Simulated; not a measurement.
# What PBE and CCSD(T) cost for C4H7F

C4H7F (SMILES FCC1CC1) has 12 atoms, and is taken here as neutral and with spin multiplicity 1. A run at the CCSD(T)/def2-TZVPP level (253 basis functions) needed 2.9 min, on 4 threads of an Arm Neoverse V1. Every run below took under five minutes.

Neighbour distances: C–F 1.39 Å, C–C 1.49 to 1.50 Å, C–H 1.08 to 1.10 Å. Single points, computed with an electronic-structure code. Hardware for each run: 4 threads of an Arm Neoverse V1.

| Method | Basis | Energy (hartree) | Correlation energy (hartree) | HOMO–LUMO gap (eV) | Dipole (D) | Wall time | Notes |
| --- | --- | --- | --- | --- | --- | --- | --- |
| PBE-D4 | def2-TZVPP (253 functions) | −256.24376 | – | 7.82 | 1.80 | 2.5 s | also forces |
| r²SCAN-D4 | def2-TZVPP (253 functions) | −256.41100 | – | 8.86 | 1.88 | 4.6 s | also forces |
| PBE0-D4 | def2-TZVPP (253 functions) | −256.26868 | – | 9.99 | – | 2.6 s |  |
| ωB97M-V | def2-TZVPP (253 functions) | −256.44083 | – | 13.77 | 1.91 | 9.5 s | also forces |
| ωB97X-V | def2-TZVPP (253 functions) | −256.47429 | – | 14.32 | – | 6.5 s |  |
| B2PLYP | def2-TZVPP (253 functions) | −256.34524 | – | – | – | 5.5 s | 5 frozen orbitals |
| MP2 | def2-QZVPP (495 functions) | −256.05511 | −0.99247 | – | – | 23 s | 5 frozen orbitals |
| CCSD(T) | def2-TZVPP (253 functions) | −256.05005 | −0.99892 | – | – | 2.9 min | 5 frozen orbitals |

At the same numerical settings on the same kind of machine, r²SCAN-D4/def2-TZVPP took about 1.8 times as long as PBE-D4/def2-TZVPP, and ωB97M-V/def2-TZVPP about 3.8 times. No ratio to PBE-D4/def2-TZVPP is drawn for the other higher levels, since the runs differ in settings.

The CCSD(T)/def2-TZVPP run was launched with `dft run in.yaml --threads 4 --pin off --events-out ev --progress --plain --max-ram 10444MiB`.

Times are wall-clock times, each measured once on a shared host, where other jobs can slow it. The times of the program are those of a development build of December 2026. Unless noted, its times include a search for a lower state from other starts. The results hold for the settings shown, and need not be converged.
